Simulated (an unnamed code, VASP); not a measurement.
MoSn: results and run times by method

The system is a crystal of composition MoSn. A relaxation of cell and atoms at the r²SCAN level (2 atoms, 18×18×14 k mesh) took 1.7 min in the unnamed code, on 1 thread of an Intel Xeon 6975P-C (Granite Rapids).

Starting cell: 2 atoms, space group P-6m2, edges of 3.228, 3.228 and 4.151 Å, angles of 90°, 90° and 120°, 18.73 Å³ per atom. Relaxation of cell and atoms, run with the unnamed code. Settings: plane waves to 500 eV with PAW; an 18×18×14 k mesh; no spin polarisation. r²SCAN took 1.7 min on 1 thread of an Intel Xeon 6975P-C (Granite Rapids). Result: relaxed volume 18.69 Å³/atom, no gap.

Starting cell: 2 atoms, space group P-6m2, edges of 3.431, 3.431 and 3.322 Å, angles of 90°, 90° and 120°, 16.93 Å³ per atom. Relaxation of cell and atoms, run with VASP 6.6.1. Settings: plane waves to 600 eV with PAW (Mo_sv, Sn_d); a 6×6×6 k mesh; no spin polarisation; PBE. Result: relaxed volume 18.94 Å³/atom, no gap.

The r²SCAN run was launched with:
    dft run input.yaml --threads 1 --pin off --max-ram 2560MiB --backend cpu --events-out ev --progress --plain --runs-dir out

Times are wall-clock times, each measured once on a shared host, where other jobs can slow it. The times of the unnamed code are those of a development build of December 2026. Results belong to these settings; their convergence is not shown here.
